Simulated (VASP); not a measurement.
# What PBEsol and HSE06 cost for Al2Si4P2

The system is an interface cell of composition Al2Si4P2. A run at the HSE06 level (8 atoms, 4×3×2 k mesh) needed 26 min in VASP, with 1 MPI rank on an Intel Xeon (Emerald Rapids).

Cell: 8 atoms, edges of 3.868, 5.470 and 7.736 Å, angles of 90°. Single points with forces and stress, computed with VASP 6.6.1. Settings: no spin polarisation.

| Method | Basis | k mesh | Gap (eV) | Largest force (eV/Å) | Wall time | Hardware | Notes |
| --- | --- | --- | --- | --- | --- | --- | --- |
| PBEsol | PAW (Al, P, Si), 400 eV | 6×4×3 | 0.80 | 0.010 | 64 s | 1 MPI rank, Intel Xeon |  |
| r²SCAN | PAW (Al, P, Si), 440 eV | 4×3×2 | 1.17 | 0.043 | 1.7 min | 1 MPI rank, Intel Xeon |  |
| HSE06 | PAW (Al, P, Si), 400 eV | 4×3×2 | 1.55 | 0.071 | 26 min | 1 MPI rank, Intel Xeon (Emerald Rapids) | also fields on a grid |

No ratio to PBEsol is drawn for r²SCAN or HSE06, since the runs differ in hardware or settings. The times of r²SCAN and HSE06 include a first step with PBE, which took 28 s and 36 s.

Each step of the HSE06 run was launched with `mpirun -np 1 vasp_std > vasp.out`.

Each time is the wall time of a single run on a host shared with other jobs, which makes it rough. Gaps lie between the cell's highest filled and lowest empty level on the k mesh. The results hold for the settings shown, and need not be converged.
